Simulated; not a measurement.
# C5H2BrN3 at 2 levels of theory: results, times and hardware

C5H2BrN3 (SMILES N#Cc1cncnc1Br) has 11 atoms, and is taken here as neutral and with spin multiplicity 3, which need not be its ground state. A run at the PBE0/def2-SVPD level (217 basis functions) took 1.7 min, on 2 threads of an Intel Xeon at 2.7 GHz.

Neighbour distances: C–Br 1.88 Å, C–N 1.16 to 1.33 Å, C–C 1.40 to 1.43 Å, C–H 1.10 Å. Single point, run with an electronic-structure code. Settings: def2-SVPD (217 functions); unrestricted. PBE0 took 1.7 min on 2 threads of an Intel Xeon at 2.7 GHz. Result: energy −2928.71509 hartree.

Another geometry was used too. Neighbour distances: C–Br 1.89 Å, C–N 1.15 to 1.32 Å, C–C 1.40 to 1.41 Å, C–H 1.08 Å. Single point, computed with an electronic-structure code. Settings: def2-SVP (154 functions); unrestricted; no search from other starts. r²SCAN-D4 took 14 s on 2 threads of an Intel Xeon at 2.7 GHz. Result: energy −2929.20182 hartree.

The PBE0/def2-SVPD run was launched with `dft run input.yaml --threads 2 --pin off --max-ram 5220MiB --events-out events.jsonl --progress --plain --runs-dir runs`.

Each time is the wall time of a single run on a host shared with other jobs, which makes it rough. The program was a development build of December 2026, and later builds may differ in speed. Unless noted, its times include a search for a lower state from other starts. The results hold for the settings shown, and need not be converged.
